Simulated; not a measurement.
# GaH2O2 at 6 levels of theory: results, times and hardware

GaH2O2 (SMILES [O-][GaH][OH]) has 5 atoms, and is taken here with a charge of −1 and with spin multiplicity 1. A run at the CCSD(T)/def2-TZVPPD level (168 basis functions) needed 40 s, on 2 threads of an Arm Neoverse V2. Every run below took under a minute.

Neighbour distances: Ga–O 1.70 to 1.87 Å, Ga–H 1.61 Å, O–H 0.96 Å. Single points, run with an electronic-structure code. Settings: def2-TZVPPD (168 functions). Each one ran with 2 threads of an Arm Neoverse V2.

| Method | Energy (hartree) | Correlation energy (hartree) | HOMO–LUMO gap (eV) | Wall time | Notes |
| --- | --- | --- | --- | --- | --- |
| PBE-D4 | −2076.19895 | – | – | 1.4 s |  |
| r²SCAN-D4 | −2076.55729 | – | – | 2.7 s |  |
| B3LYP-D4 | −2076.69920 | – | – | 2.0 s |  |
| PBE0-D4 | −2076.22182 | – | 4.72 | 1.9 s |  |
| ωB97M-V | −2076.48815 | – | – | 6.5 s |  |
| CCSD(T) | −2075.00613 | −0.77684 | – | 40 s | 11 frozen orbitals |

On like hardware and at like settings, r²SCAN-D4 took about 2.0 times as long as PBE-D4, ωB97M-V about 4.8 times and CCSD(T) about 30 times.

The CCSD(T) run was launched with `dft run in.yaml --threads 2 --pin off --events-out ev --progress --plain --max-ram 4352MiB`.

Times are wall-clock times, each measured once on a shared host, where other jobs can slow it. The program was a development build of December 2026, and later builds may differ in speed. Unless noted, its times include a search for a lower state from other starts. The results hold for the settings shown, and need not be converged.
